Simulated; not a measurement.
The cost of calculations on Li7

Li7 has 7 atoms, and is taken here with a charge of +1 and with spin multiplicity 1. A run at the CCSD(T)/def2-TZVPP level (133 basis functions) needed 8.0 s, on 4 threads of an Arm Neoverse V1, building on an earlier run. Every run below took under ten seconds.

Neighbour distances: Li–Li 2.77 to 3.08 Å. Single points, computed with an electronic-structure code. Settings: no search from other starts; started from an earlier run. Each run used 4 threads of an Arm Neoverse V1.

Method   Basis                       Energy (hartree)  Correlation energy (hartree)  HOMO–LUMO gap (eV)  Wall time  Notes
PBE      def2-TZVP (98 functions)    −52.29994         –                             0.97                0.85 s     also forces
r²SCAN   def2-TZVP (98 functions)    −52.41599         –                             1.13                1.6 s
HSE06    def2-TZVP (98 functions)    −52.32292         –                             1.35                0.85 s
PBE0     def2-TZVP (98 functions)    −52.33023         –                             2.03                0.85 s
r²SCANh  def2-TZVP (98 functions)    −52.41477         –                             1.52                1.6 s
CCSD(T)  def2-TZVPP (133 functions)  −52.34740         −0.35989                      –                   8.0 s      no frozen orbitals

No ratio to PBE/def2-TZVP is drawn for the higher levels, since the runs differ in settings.

The CCSD(T)/def2-TZVPP run was launched with:
    dft run in.yaml --threads 4 --pin off --events-out ev --progress --plain --max-ram 3916MiB

Times are wall-clock times, each measured once on a shared host, where other jobs can slow it. The program was a development build of December 2026, and later builds may differ in speed. The results hold for the settings shown, and need not be converged.
